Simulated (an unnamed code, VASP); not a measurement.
# How long does r²SCAN take for SrGe2Se3?

The system is a crystal of composition SrGe2Se3. A relaxation of cell and atoms at the r²SCAN+rVV10 level (6 atoms, 6×6×6 k mesh) took 73 s in the unnamed code, on 2 threads of an Intel Xeon Platinum 8259CL (Cascade Lake).

Starting cell: 6 atoms, space group P6/mmm, edges of 6.842, 6.842 and 3.696 Å, angles of 90°, 90° and 120°, 24.97 Å³ per atom. Relaxation of cell and atoms, computed with the unnamed code. Further output: fields on a grid. Settings: plane waves to 500 eV with PAW; a 6×6×6 k mesh; no spin polarisation. r²SCAN+rVV10 took 73 s on 2 threads of an Intel Xeon Platinum 8259CL (Cascade Lake). Result: relaxed volume 25.44 Å³/atom, no gap.

The cell is the same as at the start above. Single point with forces and stress, run with VASP 6.6.1. Settings: plane waves to 500 eV with PAW (Ge_d, Se, Sr_sv); a 6×6×6 k mesh; no spin polarisation; PBEsol. Result: no gap, pressure 0.0 GPa.

The r²SCAN+rVV10 run was launched with `dft run input.yaml --threads 2 --pin off --max-ram 2211MiB --backend cpu --events-out ev --progress --plain --runs-dir out`.

Each time is the wall time of a single run on a shared host, where other jobs can slow it. The times of the unnamed code are those of a development build of December 2026. The results hold for the settings shown, and need not be converged.
